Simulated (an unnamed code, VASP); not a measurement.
TiB: results and run times by method

The system is a crystal of composition TiB. A relaxation of cell and atoms at the r²SCAN level (2 atoms, 16×16×14 k mesh) finished in 20 s in the unnamed code, on 1 thread of an Intel Xeon 6975P-C (Granite Rapids).

Starting cell: 2 atoms, space group P4/mmm, edges of 2.558, 2.558 and 3.238 Å, angles of 90°, 10.60 Å³ per atom. Relaxation of cell and atoms, computed with the unnamed code. Settings: plane waves to 500 eV with PAW; a 16×16×14 k mesh; no spin polarisation. r²SCAN took 20 s on 1 thread of an Intel Xeon 6975P-C (Granite Rapids). Result: relaxed volume 10.58 Å³/atom, no gap.

Starting cell: 2 atoms, space group P4/mmm, edges of 2.571, 2.571 and 3.224 Å, angles of 90°, 10.66 Å³ per atom. Relaxation of cell and atoms, computed with VASP 6.6.1. Settings: plane waves to 600 eV with PAW (B, Ti_sv); a 16×16×14 k mesh; no spin polarisation; PBE. Result: relaxed volume 10.64 Å³/atom, no gap.

The r²SCAN run was launched with:
    dft run input.yaml --threads 1 --pin off --max-ram 2560MiB --backend cpu --events-out ev --progress --plain --runs-dir out

Each time is the wall time of a single run on a shared host, where other jobs can slow it. The times of the unnamed code are those of a development build of December 2026. Results belong to these settings; their convergence is not shown here.
